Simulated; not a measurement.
# CH5InO3 at 2 levels of theory: results, times and hardware

CH5InO3 has 10 atoms, and is taken here as neutral and with spin multiplicity 1. A run at the CCSD(T)/def2-SVP level (107 basis functions) finished in 14 s, on 2 threads of an Arm Neoverse V2.

Neighbour distances include: In–O 2.11 to 2.32 Å, C–O 1.33 to 1.49 Å, In–H 1.72 Å, O–H 0.97 Å. Single points, run with an electronic-structure code. Settings: core potential. Hardware for each run: 2 threads of an Arm Neoverse V2.
- MP2 (def2-TZVPP, 244 functions; 8 frozen orbitals): 5.4 s; energy −455.87937 hartree, correlation energy −1.17788 hartree
- CCSD(T) (def2-SVP, 107 functions; 8 frozen orbitals): 14 s; energy −455.21280 hartree, correlation energy −0.84151 hartree

No ratio is drawn from the two times, since the runs differ in settings.

The CCSD(T)/def2-SVP run was launched with `dft run input.yaml --threads 2 --pin off --max-ram 5220MiB --events-out events.jsonl --progress --plain --runs-dir runs`.

Each time is the wall time of a single run on a shared host, where other jobs can slow it. The program was a development build of December 2026, and later builds may differ in speed. Unless noted, its times include a search for a lower state from other starts. Results belong to these settings; their convergence is not shown here.
